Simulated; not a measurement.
# SiP2O7 at 2 levels of theory: results, times and hardware

The system is a crystal of composition SiP2O7. A run at the r²SCAN level (20 atoms, 6×6×2 k mesh) took 38 s, on 1 thread of an Intel Xeon Platinum 8488C (Sapphire Rapids). Every run below took under a minute.

Cell: 20 atoms, space group P6_3/m, edges of 4.713, 4.713 and 11.997 Å, angles of 90°, 90° and 120°, 11.54 Å³ per atom. Single points with forces, stress, populations and field gradients, run with an electronic-structure code. Settings: a 6×6×2 k mesh; no spin polarisation. Each run used 1 thread of an Intel Xeon Platinum 8488C (Sapphire Rapids).

| Method | Basis | Gap (eV) | Pressure (GPa) | Largest force (eV/Å) | Wall time | Notes |
| --- | --- | --- | --- | --- | --- | --- |
| PBE | PAW, 420 eV | 6.15 | 4.1 | 0.013 | 18 s | also fields on a grid |
| r²SCAN | PAW, 500 eV | 6.93 | −2.6 | 0.460 | 38 s |  |

No cost ratio is given, since the runs differ in settings.

The r²SCAN run was launched with `dft run input.yaml --threads 1 --pin off --max-ram 2560MiB --backend cpu --events-out ev --progress --plain --runs-dir out`.

Times are wall-clock times, each measured once on a host shared with other jobs, which makes it rough. The program was a development build of December 2026, and later builds may differ in speed. Gaps are read on the k mesh, which can miss the band edges. The results hold for the settings shown, and need not be converged.
